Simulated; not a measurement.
How long does CCSD(T) take for Ga2P3?

Ga2P3 has 5 atoms, and is taken here as neutral and with spin multiplicity 4, which need not be its ground state. A run at the CCSD(T)/def2-SVP level (118 basis functions) finished in 44 s, on 4 threads of an Arm Neoverse N1, building on an earlier run. Every run below took under a minute.

Neighbour distances: Ga–Ga 3.04 Å, Ga–P 2.73 to 2.75 Å, P–P 2.18 to 2.20 Å. Single points, computed with an electronic-structure code. Settings: unrestricted; no search from other starts. Each one ran with 4 threads of an Arm Neoverse N1.

Method     Basis                      Energy (hartree)  Correlation energy (hartree)  Wall time  Notes
PBE-D4     def2-TZVP (207 functions)  −4872.78413       –                             7.5 s      started from an earlier run
r²SCAN-D4  def2-TZVP (207 functions)  −4873.70888       –                             20 s       started from an earlier run
HF         6-31G (93 functions)       −4867.86292       –                             2.9 s
BHLYP-D4   def2-TZVP (207 functions)  −4873.74806       –                             19 s       started from an earlier run
HSE06-D4   def2-TZVP (207 functions)  −4872.90597       –                             16 s       started from an earlier run
PBE0-D4    def2-TZVP (207 functions)  −4872.92617       –                             19 s       started from an earlier run
MP2        def2-TZVP (207 functions)  −4869.55486       −0.81987                      16 s       33 frozen orbitals; started from an earlier run
CCSD(T)    def2-SVP (118 functions)   −4868.63806       −0.76254                      44 s       33 frozen orbitals; started from an earlier run

No ratio to PBE-D4/def2-TZVP is drawn for the higher levels, because of different settings or a start from an earlier run.

The CCSD(T)/def2-SVP run was launched with:
    dft run in.yaml --threads 4 --pin off --events-out ev --progress --plain --max-ram 4787MiB

Times are wall-clock times, each measured once on a host shared with other jobs, which makes it rough. The program was a development build of December 2026, and later builds may differ in speed. The results hold for the settings shown, and need not be converged.
